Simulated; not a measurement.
# Zr2N2O: results and run times by method

The system is a crystal of composition Zr2N2O. A run at the HSE06 level (10 atoms, 4×4×2 k mesh) took 5.5 min, on 4 threads of an Intel Xeon at 2.5 GHz (Skylake/Cascade Lake). Every run below took under ten minutes.

Cell: 10 atoms, space group P2_1/m, edges of 3.469, 4.306 and 8.713 Å, angles of 100.6°, 90° and 90°, 12.79 Å³ per atom. Single points with forces, stress and bands on a path, run with an electronic-structure code. Settings: no spin polarisation. Each run used 4 threads of an Intel Xeon at 2.5 GHz (Skylake/Cascade Lake).
- PBE (plane waves to 420 eV with PAW; 8×6×4 mesh): 25 s; gap 1.02 eV, pressure 2.2 GPa, largest force 0.240 eV/Å
- r²SCAN (plane waves to 500 eV with PAW; 8×6×4 mesh): 35 s; gap 1.37 eV, pressure 0.0 GPa, largest force 0.001 eV/Å
- HSE06 (plane waves to 420 eV with PAW; 4×4×2 mesh; also fields on a grid): 5.5 min; gap 2.33 eV, pressure −2.7 GPa, largest force 0.206 eV/Å
- PBE0 (plane waves to 420 eV with PAW; 4×4×2 mesh): 5.6 min; gap 3.04 eV, pressure −2.6 GPa, largest force 0.204 eV/Å

No ratio to PBE is drawn for r²SCAN, HSE06 or PBE0, since the runs differ in settings.

Starting cell: 10 atoms, space group P2_1/m, edges of 3.478, 4.322 and 8.751 Å, angles of 100.6°, 90° and 90°, 12.93 Å³ per atom. Relaxations of cell and atoms, computed with an electronic-structure code. Settings: a 6×6×4 k mesh; no spin polarisation. Each one ran with 4 threads of an Intel Xeon at 2.5 GHz (Skylake/Cascade Lake).
- PBEsol (plane waves to 420 eV with PAW; also fields on a grid): 3.1 min; relaxed volume 12.50 Å³/atom, gap 0.96 eV
- r²SCAN (plane waves to 500 eV with PAW): 3.7 min; relaxed volume 12.79 Å³/atom, gap 1.41 eV

No ratio is drawn from the two times, since the runs differ in settings.

The HSE06 run was launched with `dft run input.yaml --threads 4 --pin off --max-ram 6451MiB --backend cpu --events-out ev --progress --plain --runs-dir out`.

Times are wall-clock times, each measured once on a host shared with other jobs, which makes it rough. The program was a development build of December 2026, and later builds may differ in speed. Gaps are read on the k mesh, which can miss the band edges. Results belong to these settings; their convergence is not shown here.
